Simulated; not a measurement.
# How long does CCSD(T) take for NaInH2?

NaInH2 has 4 atoms, and is taken here as neutral and with spin multiplicity 1. A run at the CCSD(T)/def2-TZVPP level (110 basis functions) took 6.0 s, on 2 threads of an Intel Xeon Platinum 8488C (Sapphire Rapids). Every run below took under ten seconds.

Neighbour distances: Na–In 3.11 Å, In–H 2.01 Å, Na–H 2.09 Å. Single points, run with an electronic-structure code. Settings: def2-TZVPP (110 functions); core potential. Each run used 2 threads of an Intel Xeon Platinum 8488C (Sapphire Rapids).
- PBE-D4: 0.85 s; energy −353.50200 hartree
- r²SCAN-D4: 1.8 s; energy −353.65585 hartree
- B3LYP-D4: 1.4 s; energy −353.71315 hartree
- PBE0-D4: 1.1 s; energy −353.51358 hartree, HOMO–LUMO gap 3.69 eV
- ωB97M-V: 3.6 s; energy −353.53828 hartree
- CCSD(T) (5 frozen orbitals): 6.0 s; energy −352.71156 hartree, correlation energy −0.49946 hartree

On like hardware and at like settings, ωB97M-V took about 2.0 times as long as r²SCAN-D4, and CCSD(T) about 3.3 times.

The CCSD(T) run was launched with `dft run in.yaml --threads 2 --pin off --events-out ev --progress --plain --max-ram 4352MiB`.

Times are wall-clock times, each measured once on a shared host, where other jobs can slow it. The times of the program are those of a development build of December 2026. Unless noted, its times include a search for a lower state from other starts. Results belong to these settings; their convergence is not shown here.
